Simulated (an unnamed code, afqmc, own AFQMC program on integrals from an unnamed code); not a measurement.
# AFQMC/CISD for NH3Cl

NH3Cl has 5 atoms, and is taken here as neutral and with spin multiplicity 2. A run at the AFQMC/CISD/cc-pVTZ level (106 basis functions) finished in afqmc, on one NVIDIA H100 GPU and 2 threads of an AMD EPYC 7R13 (Zen 3), building on an earlier run.

Neighbour distances: Cl–H 1.44 Å, N–H 1.01 to 1.23 Å. The geometry need not be a minimum. Single points, run with the unnamed code.

| Method | Basis | Energy (hartree) | Correlation energy (hartree) | Dipole (D) | Wall time | Hardware | Notes |
| --- | --- | --- | --- | --- | --- | --- | --- |
| PBE | cc-pVDZ (47 functions) | −516.43595 | – | – | 1.1 s | 1 thread, AMD EPYC 9R45 (Zen 5) | unrestricted |
| r²SCAN | cc-pVDZ (47 functions) | −516.63489 | – | 3.96 | 2.2 s | 1 thread, AMD EPYC 9R45 (Zen 5) | unrestricted; also forces |
| HF | cc-pVDZ (47 functions) | −515.63480 | – | – | 0.27 s | 1 thread, AMD EPYC 9R45 (Zen 5) | unrestricted |
| B3LYP | cc-pVDZ (47 functions) | −516.71021 | – | – | 0.78 s | 1 thread, AMD EPYC 9R45 (Zen 5) | unrestricted |
| CAM-B3LYP | cc-pVDZ (47 functions) | −516.67361 | – | – | 0.84 s | 1 thread, AMD EPYC 9R45 (Zen 5) | unrestricted |
| ωB97X-V | cc-pVDZ (47 functions) | −516.59598 | – | – | 2.4 s | 1 thread, AMD EPYC 9R45 (Zen 5) | unrestricted |
| B2PLYP | cc-pVDZ (47 functions) | −516.48116 | – | – | 0.60 s | 1 thread, AMD EPYC 9R45 (Zen 5) | 6 frozen orbitals; unrestricted |
| MP2 | 6-31G (28 functions) | −515.70477 | −0.14394 | – | 0.27 s | 1 thread, AMD EPYC 9R45 (Zen 5) | 6 frozen orbitals; unrestricted |
| RPA@PBE | cc-pVDZ (47 functions) | −516.13926 | −0.53035 | – | 1.8 s | 1 thread, AMD EPYC 9R45 (Zen 5) | 6 frozen orbitals; unrestricted |
| SC-NEVPT2(3,3) | cc-pVDZ (47 functions) | −515.94533 | – | – | 0.84 s | 1 thread, AMD EPYC 9R45 (Zen 5) | frozen core; restricted open-shell |
| CCSD(T) | cc-pVDZ (47 functions) | −515.98257 | −0.34777 | – | 4.0 s | 1 thread, AMD EPYC 9R45 (Zen 5) | 6 frozen orbitals; unrestricted; also forces |
| CCSD(T) | def2-QZVPP (217 functions) | −516.17262 | −0.49403 | – | 9.5 s | 1 × NVIDIA H100 + 1 thread, AMD EPYC 7R13 (Zen 3) | 6 frozen orbitals; unrestricted |
| CCSDT(Q) | cc-pVDZ (47 functions) | −515.98408 | −0.34928 | – | 26 s | 1 thread, AMD EPYC 9R45 (Zen 5) | 6 frozen orbitals; unrestricted |

No ratio to PBE/cc-pVDZ is drawn for the higher levels, because of different hardware or settings or searches for a lower state. CCSDT(Q)/cc-pVDZ lies 1.51 millihartree below CCSD(T)/cc-pVDZ.

The geometry is the same as above. Single point, computed with afqmc (an in-house AFQMC program). Settings: cc-pVTZ (106 functions); unrestricted; 15 correlated electrons; integrals made beforehand. AFQMC/CISD (phaseless, with the CISD trial state; statistical error 0.33 millihartree) result: energy −516.12831 hartree.

The AFQMC/CISD/cc-pVTZ run was launched with `afqmc ham --method phaseless --trial cisd --walkers 900 --populations 20 --least-time 60 --time-step 0.005 --steps-per-block 50 --equilibration-blocks 28 --max-blocks 4000 --target-error 0.00023 --factor-cut 1e-05 --start spin_pure --seed 4420 --release-times 0.24,0.51,0.99,1.5 --release-step 0.03 --release-every 4 --taylor-order 6`.

Times are wall-clock times, each measured once on a shared host, where other jobs can slow it. Other jobs may have used the GPU too. The times of the unnamed code are those of a development build of December 2026. Unless noted, its times include a search for a lower state from other starts. Results belong to these settings; their convergence is not shown here.
